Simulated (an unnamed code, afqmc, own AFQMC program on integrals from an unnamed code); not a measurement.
# The cost of calculations on AlGeF

AlGeF has 3 atoms, and is taken here as neutral and with spin multiplicity 1. A run at the CCSDT(Q)/cc-pVDZ level (59 basis functions) needed 32 s in the unnamed code, on 1 thread of an Arm Neoverse V1.

Neighbour distances: Al–Ge 2.42 Å, Al–F 1.65 Å. The geometry need not be a minimum. Single points, run with the unnamed code. Settings: cc-pVDZ (59 functions).

| Method | Energy (hartree) | Correlation energy (hartree) | Wall time | Hardware | Notes |
| --- | --- | --- | --- | --- | --- |
| PBE | −2418.71989 | – | 26 s | 1 thread, Intel Xeon at 2.5 GHz | unrestricted |
| B97M-V | −2418.76886 | – | 67 s | 1 thread, Intel Xeon at 2.5 GHz | unrestricted |
| r²SCAN | −2419.18342 | – | 34 s | 1 thread, Arm Neoverse V1 | unrestricted |
| HF | −2416.72380 | – | 11 s | 1 thread, Intel Xeon at 2.5 GHz | unrestricted |
| B3LYP | −2419.32816 | – | 24 s | 1 thread, Intel Xeon at 2.5 GHz | unrestricted |
| PBE0 | −2418.79115 | – | 13 s | 1 thread, Arm Neoverse V1 | unrestricted |
| r²SCANh | −2419.16853 | – | 40 s | 1 thread, Intel Xeon at 2.5 GHz | unrestricted |
| B2PLYP | −2418.65613 | – | 21 s | 1 thread, Intel Xeon at 2.5 GHz | 20 frozen orbitals; unrestricted |
| MP2 | −2417.01574 | −0.29195 | 34 s | 1 thread, Intel Xeon at 2.5 GHz | 20 frozen orbitals; unrestricted; also forces |
| RPA@PBE | −2417.17104 | −0.48337 | 41 s | 1 thread, Intel Xeon at 2.5 GHz | 20 frozen orbitals; unrestricted |
| CCSD(T) | −2417.02860 | −0.34011 | 8.5 s | 1 thread, Intel Xeon at 2.5 GHz | 20 frozen orbitals; also forces |

No ratio to PBE is drawn for the higher levels, because of different hardware or settings or searches for a lower state. ⟨S²⟩ of the unrestricted determinant reaches 1.02, against 0.00 for a pure spin state.

The geometry is the same as above. Single point, computed with afqmc (an in-house AFQMC program). Settings: cc-pVDZ (59 functions); 14 correlated electrons; integrals made beforehand. AFQMC/HF (phaseless, with the HF trial state; statistical error 3.07 millihartree) result: energy −2417.03294 hartree.

Another geometry was used too. No bond of normal length joins Al, Ge and F, which come within 2.88 Å. The geometry need not be a minimum. Single points, run with the unnamed code. Settings: cc-pVDZ (59 functions). Hardware for each run: 1 thread of an Arm Neoverse V1.

| Method | Energy (hartree) | Correlation energy (hartree) | Wall time | Notes |
| --- | --- | --- | --- | --- |
| PBE | −2418.53579 | – | 46 s | unrestricted |
| CCSDT(Q) | −2416.84802 | −0.34108 | 32 s | 20 frozen orbitals |

No ratio is drawn from the two times, since the runs differ in settings. ⟨S²⟩ of the unrestricted determinant reaches 1.00, against 0.00 for a pure spin state.

The CCSDT(Q) run was launched with `dft run in.yaml --threads 1 --pin off --events-out ev --progress --plain --max-ram 1382MiB`.

Times are wall-clock times, each measured once on a shared host, where other jobs can slow it. The times of the unnamed code are those of a development build of December 2026. Unless noted, its times include a search for a lower state from other starts. Results belong to these settings; their convergence is not shown here.
